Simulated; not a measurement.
# What r²SCAN and PBE0 cost for GeH3ClF

GeH3ClF has 6 atoms, and is taken here as neutral and with spin multiplicity 2. A geometry optimisation at the PBE0-D4/def2-SVPD level (112 basis functions) took 20 s, on 4 threads of an Arm Neoverse V1. Every run below took under five minutes.

Neighbour distances at the start: Ge–F 1.72 Å, Ge–H 1.53 Å. No bond of normal length joins GeH3F and Cl, which come within 2.70 Å. Geometry optimisation, computed with an electronic-structure code. Settings: def2-SVPD (112 functions); unrestricted. PBE0-D4 took 20 s on 4 threads of an Arm Neoverse V1. Result: energy −2637.82781 hartree, dipole 3.16 D.

Neighbour distances at the start: Ge–F 1.74 Å, Ge–H 1.53 to 1.55 Å. No bond of normal length joins GeH3F and Cl, which come within 2.56 Å. Geometry optimisation, run with an electronic-structure code. Settings: def2-SVP (79 functions); unrestricted. r²SCAN took 1.7 min on 4 threads of an Arm Neoverse V1. Result: energy −2638.26599 hartree, dipole 2.85 D.

The PBE0-D4/def2-SVPD run was launched with `dft run input.yaml --threads 4 --pin off --max-ram 5120MiB --backend cpu --events-out ev --progress --plain --runs-dir out`.

Each time is the wall time of a single run on a host shared with other jobs, which makes it rough. The program was a development build of December 2026, and later builds may differ in speed. Unless noted, its times include a search for a lower state from other starts. The results hold for the settings shown, and need not be converged.
